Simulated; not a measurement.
# The cost of calculations on YAl3

The system is a crystal of composition YAl3. A relaxation of cell and atoms at the r²SCAN level (4 atoms, 12×12×12 k mesh) needed 30 s, on 1 thread of a virtual AMD Turin (Zen 5). Every run below took under a minute.

Starting cell: 4 atoms, space group Fm-3m, edges of 4.907 Å, angles of 60°, 20.89 Å³ per atom. Relaxations of cell and atoms, computed with an electronic-structure code. Settings: a 12×12×12 k mesh; no spin polarisation.

| Method | Basis | Relaxed volume (Å³/atom) | Gap (eV) | Wall time | Hardware |
| --- | --- | --- | --- | --- | --- |
| PBE | PAW, 420 eV | 20.12 | none | 14 s | 1 thread, Intel Xeon 6975P-C (Granite Rapids) |
| r²SCAN | PAW, 500 eV | 19.69 | none | 30 s | 1 thread, virtual AMD Turin (Zen 5) |

No cost ratio is given, since the runs differ in hardware and settings.

The r²SCAN run was launched with `dft run input.yaml --threads 1 --pin off --max-ram 3072MiB --backend cpu --events-out ev --progress --plain --runs-dir out`.

Each time is the wall time of a single run on a shared host, where other jobs can slow it. The program was a development build of December 2026, and later builds may differ in speed. The results hold for the settings shown, and need not be converged.
